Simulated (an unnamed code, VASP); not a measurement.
# How long does r²SCAN take for MoGaAs3?

The system is a crystal of composition MoGaAs3. A relaxation of cell and atoms at the r²SCAN+rVV10 level (10 atoms, 6×6×6 k mesh) needed 4.7 min in the unnamed code, on 4 threads of an Arm Neoverse V1.

Starting cell: 10 atoms, space group R-3, edges of 7.516 Å, angles of 45.9°, 19.99 Å³ per atom. Relaxation of cell and atoms, run with the unnamed code. Further output: fields on a grid. Settings: plane waves to 500 eV with PAW; a 6×6×6 k mesh; no spin polarisation. r²SCAN+rVV10 took 4.7 min on 4 threads of an Arm Neoverse V1. Result: relaxed volume 20.36 Å³/atom, no gap.

The cell is the same as at the start above. Single point with forces and stress, computed with VASP 6.6.1. Settings: plane waves to 500 eV with PAW (As, Ga_d, Mo_sv); a 4×4×4 k mesh; no spin polarisation; PBEsol with 1 MPI rank on an AMD EPYC (Zen 5). Result: no gap, pressure 0.3 GPa, largest force 0.017 eV/Å.

The r²SCAN+rVV10 run was launched with `dft run input.yaml --threads 4 --pin off --max-ram 4608MiB --backend cpu --events-out ev --progress --plain --runs-dir out`.

Times are wall-clock times, each measured once on a host shared with other jobs, which makes it rough. The times of the unnamed code are those of a development build of December 2026. Results belong to these settings; their convergence is not shown here.
